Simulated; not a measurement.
# Mg2S2: results and run times by method

Mg2S2 has 4 atoms, and is taken here with a charge of −1 and with spin multiplicity 2. A run at the CCSD(T)/def2-SVPD level (96 basis functions) took 15 s, on 4 threads of an Intel Xeon Platinum 8488C (Sapphire Rapids), building on an earlier run. Every run below took under a minute.

Neighbour distances: Mg–S 2.36 Å, Mg–Mg 2.78 Å. Single points, computed with an electronic-structure code. Settings: unrestricted; no search from other starts. Each one ran with 4 threads of an Intel Xeon Platinum 8488C (Sapphire Rapids).

| Method | Basis | Energy (hartree) | Correlation energy (hartree) | Wall time | Notes |
| --- | --- | --- | --- | --- | --- |
| BLYP-D4 | def2-TZVPD (162 functions) | −1196.77607 | – | 2.5 s | started from an earlier run |
| PBE-D4 | def2-TZVPD (162 functions) | −1196.17967 | – | 2.1 s | started from an earlier run |
| r²SCAN-D4 | def2-TZVPD (162 functions) | −1196.66188 | – | 5.5 s | started from an earlier run |
| HF | 6-31G (52 functions) | −1194.34390 | – | 0.65 s |  |
| BHLYP-D4 | def2-TZVPD (162 functions) | −1196.75510 | – | 4.0 s | started from an earlier run |
| PBE0-D4 | def2-TZVPD (162 functions) | −1196.27514 | – | 3.5 s | started from an earlier run |
| ωB97X-V | def2-TZVPD (162 functions) | −1196.54804 | – | 18 s | started from an earlier run |
| MP2 | def2-TZVPD (162 functions) | −1195.21780 | −0.74182 | 3.9 s | 12 frozen orbitals; started from an earlier run |
| RPA@PBE | def2-TZVPD (162 functions) | −1195.61911 | −1.18549 | 3.9 s | 12 frozen orbitals; started from an earlier run |
| CCSD(T) | def2-SVPD (96 functions) | −1194.46851 | −0.39537 | 15 s | 12 frozen orbitals; started from an earlier run |

No ratio to PBE-D4/def2-TZVPD is drawn for the higher levels, because of different settings or a start from an earlier run. The highest filled level lies above zero in at least one run, where the extra charge is then held only by the finite basis.

The CCSD(T)/def2-SVPD run was launched with `dft run in.yaml --threads 4 --pin off --events-out ev --progress --plain --max-ram 3916MiB`.

Times are wall-clock times, each measured once on a shared host, where other jobs can slow it. The program was a development build of December 2026, and later builds may differ in speed. The results hold for the settings shown, and need not be converged.
